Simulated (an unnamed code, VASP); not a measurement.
Timings for Si16O31F: PBE, HSE06 and more

The system is a supercell of composition Si16O31F with a charge of −1 per cell. A run at the HSE06 level (48 atoms, 1×1×1 k mesh) finished in 2.7 min in VASP, on one NVIDIA H100 GPU and 1 MPI rank on an AMD EPYC 7R13 (Zen 3).

Cell: 48 atoms, edges of 10.098 Å, angles of 119.6°, 119.6° and 90.7°, 15.27 Å³ per atom. Single points with forces and stress, run with VASP 6.6.1. Settings: a 1×1×1 k mesh; no spin polarisation.

Method  Basis                   Largest force (eV/Å)  Wall time  Hardware                                             Notes
PBE     PAW (F, O, Si), 520 eV  0.158                 3.2 min    1 MPI rank, AMD EPYC (Zen 5)
r²SCAN  PAW (F, O, Si), 580 eV  0.351                 13 min     1 MPI rank, AMD EPYC (Zen 5)                         also fields on a grid
HSE06   PAW (F, O, Si), 520 eV  0.438                 2.7 min    1 × NVIDIA H100 + 1 MPI rank, AMD EPYC 7R13 (Zen 3)  PRECFOCK = Fast; also fields on a grid

No ratio to PBE is drawn for r²SCAN or HSE06, since the runs differ in hardware or settings. The times of r²SCAN and HSE06 include a first step with PBE, which took 2.9 min and 40 s. A busy host probably lengthened the run of HSE06.

The cell is the same as above. Single points with forces, computed with the unnamed code. Settings: no spin polarisation. Hardware for each run: 8 threads of an AMD EPYC 9R45 (Zen 5).

Method  Basis                         k mesh         Gap (eV)  Largest force (eV/Å)  Notes
PBE     PAW (an earlier set), 420 eV  2×2×2 shifted  4.54      0.088                 started from an earlier run; also populations and analysis of states
r²SCAN  PAW (an earlier set), 500 eV  1×1×1          4.88      0.380
HSE06   PAW (an earlier set), 420 eV  1×1×1          5.79      0.468                 started from an earlier run; also populations and analysis of states

No ratio to PBE is drawn for r²SCAN or HSE06, since the runs differ in settings.

Each step of the HSE06 (VASP) run was launched with:
    mpirun -np 1 vasp_gam > vasp.out

Each time is the wall time of a single run on a host shared with other jobs, which makes it rough. Other jobs may have used the GPU too. Gaps lie between the cell's highest filled and lowest empty level on the k mesh. The 1×1×1 mesh is coarse, and a denser one would cost more. The results hold for the settings shown, and need not be converged.
